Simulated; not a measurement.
# How long does HSE06 take for Si23HO48?

The system is a supercell of composition Si23HO48 with a charge of −2 per cell. A run at the HSE06 level (72 atoms, 1×1×1 shifted k mesh) finished in 21 s, on one NVIDIA GB200 GPU and 8 threads of an Arm Neoverse V2. Every run below took under a minute.

Cell: 72 atoms, edges of 10.042, 10.042 and 11.019 Å, angles of 90°, 90° and 120°, 13.36 Å³ per atom. Single points with forces, computed with an electronic-structure code. Settings: a 1×1×1 k mesh; spin-polarised; total moment held. Hardware for each run: 8 threads of an Arm Neoverse V2.
- PBE (plane waves to 420 eV with PAW (an earlier set); started from an earlier run): 8.9 s; gap 0.14 eV, largest force 0.024 eV/Å, net moment 1.00 μB
- r²SCAN (plane waves to 500 eV with PAW (an earlier set)): 33 s; gap 0.24 eV, largest force 0.561 eV/Å, net moment 1.00 μB

No cost ratio is given, since the runs differ in settings.

Another structure of this composition: 72 atoms, edges of 9.902, 9.902 and 10.886 Å, angles of 90°, 90° and 120°, 12.84 Å³ per atom. Single point with forces, populations and analysis of states, computed with an electronic-structure code. Settings: plane waves to 420 eV with PAW; a 1×1×1 shifted k mesh; spin-polarised; symmetry off. HSE06 took 21 s on one NVIDIA GB200 GPU and 8 threads of an Arm Neoverse V2. Result: gap 2.28 eV, largest force 0.598 eV/Å, net moment 1.00 μB.

The forces show that the atoms are well away from equilibrium.

The HSE06 run was launched with `dft run in.yaml --threads 8 --pin off --max-ram 118750MiB --runs-dir r --events-out ev --progress --plain --backend cuda --devices 0, --max-vram 170GiB`.

Times are wall-clock times, each measured once on a shared host, where other jobs can slow it. Other jobs may have used the GPU too. The program was a development build of December 2026, and later builds may differ in speed. With spin, its times can include a search for a lower state. Gaps lie between the cell's highest filled and lowest empty level on the k mesh. The 1×1×1 mesh is coarse, and a denser one would cost more. Results belong to these settings; their convergence is not shown here.
